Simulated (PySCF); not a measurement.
# What PBE and PBE0 cost for Ga3N3H5O

Ga3N3H5O (SMILES [O-][Ga]1[NH][GaH][NH][GaH][NH]1) has 12 atoms, and is taken here with a charge of −1 and with spin multiplicity 1. An NMR calculation at the PBE0/pcSseg-1 level (216 basis functions) needed 96 s in PySCF, on 1 thread of an Arm Neoverse N1.

Neighbour distances: Ga–O 1.70 Å, Ga–N 1.80 to 1.91 Å, Ga–H 1.58 Å, N–H 1.01 to 1.02 Å. NMR calculations with field gradients, run with PySCF 2.14.0 (with in-house routines). Settings: density fitting. Hardware for each run: 1 thread of an Arm Neoverse N1.
- PBE (aug-cc-pVDZ, 245 functions): 2.6 min; mean H shielding 27.40 ppm, HOMO–LUMO gap 2.01 eV
- PBE0 (pcSseg-1, 216 functions; also fields on a grid): 96 s; mean H shielding 27.99 ppm, HOMO–LUMO gap 4.33 eV

No ratio is drawn from the two times, since the runs differ in settings.

Each time is the wall time of a single run on a host shared with other jobs, which makes it rough. Results belong to these settings; their convergence is not shown here.
